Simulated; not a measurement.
# The cost of calculations on C7H20SiTi

C7H20SiTi has 29 atoms, and is taken here with a charge of −1 and with spin multiplicity 2. A run at the PBE0-D4/def2-TZVP level (419 basis functions) finished in 93 s, on 4 threads of an Arm Neoverse V2. Every run below took under five minutes.

Neighbour distances: Ti–C 2.05 to 2.07 Å, Si–C 1.89 to 1.90 Å, C–H 1.11 to 1.12 Å. Single points, run with an electronic-structure code. Settings: def2-TZVP (419 functions); unrestricted; no search from other starts. Each run used 4 threads of an Arm Neoverse V2.
- BLYP-D4 (started from an earlier run): 55 s; energy −1417.77712 hartree
- PBE-D4 (started from an earlier run): 55 s; energy −1417.12690 hartree
- PBE0-D4: 93 s; energy −1417.22598 hartree

No ratio to PBE-D4 is drawn for PBE0-D4, since the runs differ in settings. The highest filled level lies above zero in at least one run, where the extra charge is then held only by the finite basis.

The PBE0-D4 run was launched with `dft run in.yaml --threads 4 --pin off --events-out ev --progress --plain --max-ram 6963MiB`.

Each time is the wall time of a single run on a host shared with other jobs, which makes it rough. The program was a development build of December 2026, and later builds may differ in speed. The results hold for the settings shown, and need not be converged.
